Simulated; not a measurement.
# CH11PSi3: results and run times by method

CH11PSi3 (SMILES C[SiH2]P([SiH3])[SiH3]) has 16 atoms, and is taken here as neutral and with spin multiplicity 3, which need not be its ground state. A run at the PBE0/def2-SVPD level (204 basis functions) took 1.8 min, on 4 threads of an Arm Neoverse V1.

Neighbour distances: Si–P 2.27 to 2.28 Å, Si–C 1.88 Å, Si–H 1.49 Å, C–H 1.10 Å. Single point, run with an electronic-structure code. Settings: def2-SVPD (204 functions); unrestricted. PBE0 took 1.8 min on 4 threads of an Arm Neoverse V1. Result: energy −1253.43126 hartree.

Another geometry was used too. Neighbour distances: Si–P 2.22 to 2.23 Å, Si–C 1.90 Å, Si–H 1.46 to 1.47 Å, C–H 1.09 Å. Single point, run with an electronic-structure code. Settings: def2-SVP (141 functions); unrestricted; no search from other starts. r²SCAN-D4 took 7.8 s on 4 threads of an Arm Neoverse V1. Result: energy −1253.83135 hartree.

The PBE0/def2-SVPD run was launched with `dft run input.yaml --threads 4 --pin off --max-ram 7830MiB --events-out events.jsonl --progress --plain --runs-dir runs`.

Each time is the wall time of a single run on a host shared with other jobs, which makes it rough. The times of the program are those of a development build of December 2026. Unless noted, its times include a search for a lower state from other starts. Results belong to these settings; their convergence is not shown here.
